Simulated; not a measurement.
# C2H8BGeN at 8 levels of theory: results, times and hardware

C2H8BGeN (SMILES [BH2][GeH2][C](C)=N) has 13 atoms, and is taken here as neutral and with spin multiplicity 1. A run at the CCSD(T)/def2-TZVPP level (284 basis functions) took 24 s, on one NVIDIA H100 GPU and 2 threads of an AMD EPYC 7R13 (Zen 3). Every run below took under a minute.

Neighbour distances include: Ge–C 2.00 Å, B–Ge 2.05 Å, C–N 1.26 Å, C–C 1.50 Å. Single points, run with an electronic-structure code. Each one ran with one NVIDIA H100 GPU and 2 threads of an AMD EPYC 7R13 (Zen 3).

| Method | Basis | Energy (hartree) | Correlation energy (hartree) | HOMO–LUMO gap (eV) | Dipole (D) | Wall time | Notes |
| --- | --- | --- | --- | --- | --- | --- | --- |
| PBE-D4 | def2-TZVPP (284 functions) | −2237.09667 | – | 2.29 | 1.29 | 9.5 s | also forces |
| r²SCAN-D4 | def2-TZVPP (284 functions) | −2237.52131 | – | 2.78 | 1.51 | 8.0 s | also forces |
| PBE0-D4 | def2-TZVPP (284 functions) | −2237.17127 | – | 4.38 | – | 7.5 s |  |
| ωB97M-V | def2-TZVPP (284 functions) | −2237.42475 | – | 8.46 | 1.97 | 14 s | also forces |
| ωB97X-V | def2-TZVPP (284 functions) | −2237.39270 | – | 8.80 | – | 13 s |  |
| B2PLYP | def2-TZVPP (284 functions) | −2237.11183 | – | – | – | 9.5 s | 13 frozen orbitals |
| MP2 | def2-QZVPP (557 functions) | −2236.14855 | −1.20359 | – | – | 19 s | 13 frozen orbitals |
| CCSD(T) | def2-TZVPP (284 functions) | −2235.87961 | −0.98378 | – | – | 24 s | 13 frozen orbitals |

No ratio to PBE-D4/def2-TZVPP is drawn for the higher levels, because of different settings or a GPU on a shared host.

The CCSD(T)/def2-TZVPP run was launched with `dft run in.yaml --threads 2 --pin off --events-out ev --progress --plain --max-ram 32768MiB --backend cuda --devices 0, --max-vram 18GiB`.

Each time is the wall time of a single run on a shared host, where other jobs can slow it. Other jobs may have used the GPU too. The program was a development build of December 2026, and later builds may differ in speed. Unless noted, its times include a search for a lower state from other starts. Results belong to these settings; their convergence is not shown here.
